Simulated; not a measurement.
# LiZn47O48 at 2 levels of theory: results, times and hardware

The system is a supercell of composition LiZn47O48. A run at the r²SCAN level (96 atoms, 1×1×1 k mesh) took 6.5 s, on one NVIDIA H100 GPU and 4 threads of an AMD EPYC 7R13 (Zen 3).

Cell: 96 atoms, edges of 11.362, 11.362 and 10.588 Å, angles of 90°, 90° and 120°, 12.33 Å³ per atom. Single points with forces, computed with an electronic-structure code. Settings: a 1×1×1 k mesh; spin-polarised; total moment held. Each one ran with one NVIDIA H100 GPU and 4 threads of an AMD EPYC 7R13 (Zen 3).
- PBE (plane waves to 420 eV with PAW (an earlier set); started from an earlier run): 5.2 s; no gap, largest force 0.034 eV/Å, net moment 1.00 μB
- r²SCAN (plane waves to 500 eV with PAW (an earlier set)): 6.5 s; no gap, largest force 0.223 eV/Å, net moment 1.00 μB

No ratio is drawn from the two times, since the runs differ in settings.

Each time is the wall time of a single run on a host shared with other jobs, which makes it rough. Other jobs may have used the GPU too. The program was a development build of December 2026, and later builds may differ in speed. With spin, its times can include a search for a lower state. The 1×1×1 mesh is coarse, and a denser one would cost more. The results hold for the settings shown, and need not be converged.
